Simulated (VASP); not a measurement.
Zn7O8: results and run times by method

The system is a periodic cell of composition Zn7O8. A run at the HSE06 level (15 atoms, 1×1×1 k mesh) took 3.9 min in VASP, with 1 MPI rank on an AMD EPYC 9R14 (Zen 4). Every run below took under five minutes.

Cell: 15 atoms, space group P1, edges of 6.500, 6.500 and 5.210 Å, angles of 90°, 90° and 120°, 12.71 Å³ per atom. Single points with forces and stress, run with VASP 6.6.1. Settings: plane waves to 520 eV with PAW (O, Zn); a 1×1×1 k mesh; no spin polarisation.

Method  Gap (eV)  Pressure (GPa)  Largest force (eV/Å)  Wall time  Hardware                           Notes
PBE     none      0.6             1.571                 70 s       1 MPI rank, AMD EPYC 7R13 (Zen 3)
HSE06   –         −4.2            1.624                 3.9 min    1 MPI rank, AMD EPYC 9R14 (Zen 4)  PRECFOCK = Fast; also fields on a grid

No cost ratio is given, since the runs differ in hardware and settings. The forces show that the atoms are well away from equilibrium. The time of HSE06 includes a first step with PBE, which took 33 s.

Each step of the HSE06 run was launched with:
    mpirun -np 1 vasp_gam > vasp.out

Times are wall-clock times, each measured once on a host shared with other jobs, which makes it rough. The 1×1×1 mesh is coarse, and a denser one would cost more. The results hold for the settings shown, and need not be converged.
